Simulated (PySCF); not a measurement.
# How long does PBE0 take for C5H4NS?

C5H4NS (SMILES S=C1C=CC=C[N]1) has 11 atoms, and is taken here as neutral and with spin multiplicity 2. A run at the PBE0-D3(BJ)/def2-TZVP level (247 basis functions) finished in 33 s in PySCF, on 1 thread of an Arm Neoverse V1. Every run below took under five minutes.

Neighbour distances: C–S 1.73 Å, C–N 1.32 to 1.35 Å, C–C 1.39 to 1.41 Å, C–H 1.09 to 1.10 Å. Single points, run with PySCF 2.14.0 (with in-house routines). Settings: def2-TZVP (247 functions); unrestricted; density fitting.

| Method | Energy (hartree) | Dipole (D) | Wall time | Hardware |
| --- | --- | --- | --- | --- |
| BHandHLYP | −645.78796 | 4.05 | 33 s | 1 thread, Arm Neoverse V1 |
| M06-2X | −645.81586 | 3.96 | 2.0 min | 1 thread, Arm Neoverse N1 |
| PBE0-D3(BJ) | −645.51820 | 4.11 | 33 s | 1 thread, Arm Neoverse V1 |

No ratio to BHandHLYP is drawn for M06-2X, since the runs differ in hardware and settings.

Times are wall-clock times, each measured once on a shared host, where other jobs can slow it. The results hold for the settings shown, and need not be converged.
